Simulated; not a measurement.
What HF and r²SCAN cost for AgGeH4SO

AgGeH4SO has 8 atoms, and is taken here with a charge of +1 and with spin multiplicity 1. A run at the r²SCAN-D4/def2-SVP level (115 basis functions) finished in 2.3 s, on 2 threads of an Arm Neoverse V2.

Neighbour distances include: Ge–S 2.70 Å, Ge–O 1.66 Å, Ag–H 1.58 Å, S–H 1.33 to 1.34 Å. No bond of normal length joins AgH and GeH3SO, which come within 2.80 Å. Single points, run with an electronic-structure code. Each one ran with 2 threads of an Arm Neoverse V2.

Method     Basis                     Energy (hartree)  Wall time  Notes
r²SCAN-D4  def2-SVP (115 functions)  −2699.05674       2.3 s      no search from other starts; core potential
HF         STO-3G (63 functions)     −7667.41655       0.62 s

No ratio is drawn from the two times, since the runs differ in settings.

The r²SCAN-D4/def2-SVP run was launched with:
    dft run input.yaml --threads 2 --pin off --max-ram 4350MiB --events-out events.jsonl --progress --plain --runs-dir runs

Each time is the wall time of a single run on a host shared with other jobs, which makes it rough. The program was a development build of December 2026, and later builds may differ in speed. Unless noted, its times include a search for a lower state from other starts. The results hold for the settings shown, and need not be converged.
